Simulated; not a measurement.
Timings for CH7BGe: LDA, CCSD(T) and more

CH7BGe (SMILES [BH2][GeH2][CH3]) has 10 atoms, and is taken here as neutral and with spin multiplicity 1. A run at the CCSD(T)/def2-TZVPP level (208 basis functions) took 36 s, on 2 threads of an Intel Xeon 6975P-C (Granite Rapids). Every run below took under a minute.

Neighbour distances include: Ge–C 1.96 Å, B–Ge 2.06 Å, Ge–H 1.55 Å, C–H 1.09 Å. Single points, run with an electronic-structure code. Each one ran with 2 threads of an Intel Xeon 6975P-C (Granite Rapids).

Method        Basis                       Energy (hartree)  Correlation energy (hartree)  HOMO–LUMO gap (eV)  Dipole (D)  Wall time  Notes
LDA           def2-TZVPP (208 functions)  −2140.26754       –                             3.37                –           1.4 s
BLYP-D4       def2-TZVPP (208 functions)  −2144.16754       –                             3.59                –           2.0 s
B97M-V        def2-TZVPP (208 functions)  −2143.77677       –                             4.13                –           6.5 s
r²SCAN-D4     def2-TZVPP (208 functions)  −2144.09493       –                             4.17                0.62        4.5 s      also forces
CAM-B3LYP-D4  def2-TZVPP (208 functions)  −2144.23145       –                             8.20                –           3.0 s
HSE06-D4      def2-TZVPP (208 functions)  −2143.79535       –                             4.95                –           2.4 s
PBE0-D4       def2-TZVPP (208 functions)  −2143.80055       –                             5.74                –           2.6 s
PBE-QIDH      def2-TZVPP (208 functions)  −2143.46106       –                             –                   –           5.0 s      11 frozen orbitals
MP2           def2-QZVPP (413 functions)  −2142.85723       −0.82869                      –                   –           21 s       11 frozen orbitals
RPA@PBE       def2-TZVPP (208 functions)  −2142.88991       −0.95253                      –                   –           5.0 s      11 frozen orbitals
CCSD(T)       def2-TZVPP (208 functions)  −2142.59238       −0.60892                      –                   –           36 s       11 frozen orbitals

On like hardware and at like settings, PBE-QIDH/def2-TZVPP took about 3.7 times as long as LDA/def2-TZVPP, RPA@PBE/def2-TZVPP about 3.7 times and CCSD(T)/def2-TZVPP about 26 times. No ratio to LDA/def2-TZVPP is drawn for r²SCAN-D4/def2-TZVPP or MP2/def2-QZVPP, since the runs differ in settings.

The CCSD(T)/def2-TZVPP run was launched with:
    dft run in.yaml --threads 2 --pin off --events-out ev --progress --plain --max-ram 4352MiB

Times are wall-clock times, each measured once on a shared host, where other jobs can slow it. The times of the program are those of a development build of December 2026. Unless noted, its times include a search for a lower state from other starts. Results belong to these settings; their convergence is not shown here.
